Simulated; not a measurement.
# What PBE and CCSDT(Q) cost for GaAlPH

GaAlPH has 4 atoms, and is taken here with a charge of +1 and with spin multiplicity 4, which need not be its ground state. A run at the CCSDT(Q)/cc-pVDZ level (68 basis functions) took 48 s, on 1 thread of an Arm Neoverse V2. Every run below took under a minute.

Neighbour distances: Ga–P 2.27 Å, Ga–Al 2.61 Å, Al–P 2.26 Å, Al–H 1.73 Å. Single points, computed with an electronic-structure code. Settings: cc-pVDZ (68 functions); unrestricted. Each one ran with 1 thread of an Arm Neoverse V2.

| Method | Energy (hartree) | Correlation energy (hartree) | Wall time | Notes |
| --- | --- | --- | --- | --- |
| PBE | −2508.27946 | – | 6.5 s |  |
| B97M-V | −2508.34831 | – | 28 s |  |
| r²SCAN | −2508.79776 | – | 17 s | also forces |
| HF | −2506.16968 | – | 3.0 s |  |
| B3LYP | −2508.94662 | – | 4.5 s |  |
| PBE0 | −2508.37123 | – | 6.0 s | also forces |
| ωB97M-V | −2508.72193 | – | 25 s | also forces |
| PBE-QIDH | −2507.77664 | – | 5.5 s | 24 frozen orbitals |
| RPA@PBE | −2506.47890 | −0.34868 | 11 s | 24 frozen orbitals |
| CCSD | −2506.39050 | −0.22082 | 16 s | 19 frozen orbitals |
| BCCD(T) | −2506.38028 | −0.21060 | 13 s | 24 frozen orbitals |
| CCSDT(Q) | −2506.38259 | −0.21291 | 48 s | 24 frozen orbitals |

No ratio to PBE is drawn for the higher levels, because of different settings or searches for a lower state.

The CCSDT(Q) run was launched with `dft run in.yaml --threads 1 --pin off --events-out ev --progress --plain --max-ram 2393MiB`.

Times are wall-clock times, each measured once on a shared host, where other jobs can slow it. The times of the program are those of a development build of December 2026. Unless noted, its times include a search for a lower state from other starts. Results belong to these settings; their convergence is not shown here.
